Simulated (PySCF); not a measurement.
# The cost of calculations on C3H5GeNO2

C3H5GeNO2 (SMILES [GeH3][O]c1cnoc1) has 12 atoms, and is taken here as neutral and with spin multiplicity 1. A TDDFT calculation at the PBE0/def2-SVPD level (204 basis functions) needed 38 s in PySCF, on 1 thread of an Arm Neoverse V1. Every run below took under a minute.

Neighbour distances include: Ge–O 1.80 Å, N–O 1.35 Å, C–O 1.34 Å, C–N 1.31 Å. TDDFT calculation with polarisability, run with PySCF 2.14.0 (with in-house routines). Settings: def2-SVPD (204 functions); density fitting; continuum solvent, benzene. CAM-B3LYP (6 singlets) took 34 s on 1 thread of an Intel Xeon Platinum 8488C (Sapphire Rapids). Result: lowest singlet excitation 5.74 eV, HOMO–LUMO gap 8.84 eV.

Another geometry was used too. Neighbour distances include: Ge–O 1.76 Å, N–O 1.35 Å, C–O 1.34 Å, C–N 1.30 Å. TDDFT calculation with polarisability and fields on a grid, run with PySCF 2.14.0 (with in-house routines). Settings: def2-SVPD (204 functions); density fitting. PBE0 (6 singlets and 2 triplets) took 38 s on 1 thread of an Arm Neoverse V1. Result: lowest singlet excitation 5.36 eV, HOMO–LUMO gap 6.55 eV.

Times are wall-clock times, each measured once on a host shared with other jobs, which makes it rough. Results belong to these settings; their convergence is not shown here.
